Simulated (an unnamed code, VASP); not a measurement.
Timings for SrGaBH: r²SCAN

The system is a crystal of composition SrGaBH. A run at the r²SCAN level (4 atoms, 10×10×7 k mesh) took 8.2 min in VASP, with 1 MPI rank on an AMD EPYC (Zen 5).

Starting cell: 4 atoms, space group P3m1, edges of 3.956, 3.956 and 4.726 Å, angles of 90°, 90° and 60°, 16.02 Å³ per atom. Relaxation of cell and atoms, run with the unnamed code. Further output: DOS, Bader charges, populations and fields on a grid. Settings: plane waves to 420 eV with fully relativistic PAW; a 5×5×4 k mesh; noncollinear spin; started from an earlier run; LDA+SOC. Result: relaxed volume 14.23 Å³/atom, no gap.

Another cell: 4 atoms, space group P3m1, edges of 4.021, 4.021 and 4.803 Å, angles of 90°, 90° and 60°, 16.82 Å³ per atom. Single point with forces and stress, run with VASP 6.6.1. Settings: plane waves to 550 eV with PAW (B, Ga_d, H, Sr_sv); a 10×10×7 k mesh; no spin polarisation. r²SCAN took 8.2 min with 1 MPI rank on an AMD EPYC (Zen 5). Result: no gap, pressure −5.0 GPa, largest force 1.596 eV/Å.

The forces show that the atoms are well away from equilibrium. The time of r²SCAN includes a first step with PBE, which took 2.2 min.

Each step of the r²SCAN run was launched with:
    mpirun -np 1 vasp_std > vasp.out

Each time is the wall time of a single run on a shared host, where other jobs can slow it. The unnamed code was a development build of December 2026. Results belong to these settings; their convergence is not shown here.
